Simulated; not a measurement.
# CH7BN2Si: results and run times by method

CH7BN2Si (SMILES NBC1N[SiH2]1) has 12 atoms, and is taken here as neutral and with spin multiplicity 1. A run at the CCSD(T)/def2-TZVPP level (264 basis functions) finished in 2.2 min, on 4 threads of an Arm Neoverse V2. Every run below took under five minutes.

Neighbour distances include: Si–N 1.72 Å, Si–C 1.85 Å, C–N 1.51 Å, B–N 1.40 Å. Single points, run with an electronic-structure code. Each one ran with 4 threads of an Arm Neoverse V2.

| Method | Basis | Energy (hartree) | Correlation energy (hartree) | HOMO–LUMO gap (eV) | Dipole (D) | Wall time | Notes |
| --- | --- | --- | --- | --- | --- | --- | --- |
| PBE-D4 | def2-TZVPP (264 functions) | −465.88326 | – | 4.21 | 2.27 | 2.4 s | also forces |
| r²SCAN-D4 | def2-TZVPP (264 functions) | −466.12882 | – | 4.70 | 2.26 | 4.3 s | also forces |
| PBE0-D4 | def2-TZVPP (264 functions) | −465.92869 | – | 6.24 | – | 2.5 s |  |
| ωB97M-V | def2-TZVPP (264 functions) | −466.15797 | – | 10.14 | 2.32 | 10 s | also forces |
| ωB97X-V | def2-TZVPP (264 functions) | −466.15836 | – | 10.52 | – | 7.0 s |  |
| B2PLYP | def2-TZVPP (264 functions) | −465.98459 | – | – | – | 4.8 s | 9 frozen orbitals |
| MP2 | def2-QZVPP (508 functions) | −465.43345 | −0.86806 | – | – | 21 s | 9 frozen orbitals |
| CCSD(T) | def2-TZVPP (264 functions) | −465.43766 | −0.89001 | – | – | 2.2 min | 9 frozen orbitals |

With matching settings and hardware, r²SCAN-D4/def2-TZVPP took about 1.8 times as long as PBE-D4/def2-TZVPP, and ωB97M-V/def2-TZVPP about 4.2 times. No ratio to PBE-D4/def2-TZVPP is drawn for the other higher levels, since the runs differ in settings.

Neighbour distances at the start include: Si–N 1.88 Å, Si–C 1.83 Å, C–N 1.53 Å, B–N 1.47 Å. Geometry optimisations, run with an electronic-structure code.

| Method | Basis | Energy (hartree) | Dipole (D) | Wall time | Hardware |
| --- | --- | --- | --- | --- | --- |
| PBE-D4 | def2-SVP (109 functions) | −465.57370 | 2.51 | 18 s | 4 threads, Arm Neoverse V2 |
| r²SCAN-D4 | 6-31G* (93 functions) | −466.01028 | 2.63 | 59 s | 2 threads, Arm Neoverse V2 |
| PBE0 | def2-SVP (109 functions) | −465.61464 | 2.45 | 33 s | 2 threads, Intel Xeon 6975P-C (Granite Rapids) |

No ratio to PBE-D4/def2-SVP is drawn for r²SCAN-D4/6-31G* or PBE0/def2-SVP, since the runs differ in hardware and settings.

The CCSD(T)/def2-TZVPP run was launched with `dft run in.yaml --threads 4 --pin off --events-out ev --progress --plain --max-ram 10444MiB`.

Times are wall-clock times, each measured once on a shared host, where other jobs can slow it. The program was a development build of December 2026, and later builds may differ in speed. Unless noted, its times include a search for a lower state from other starts. Results belong to these settings; their convergence is not shown here.
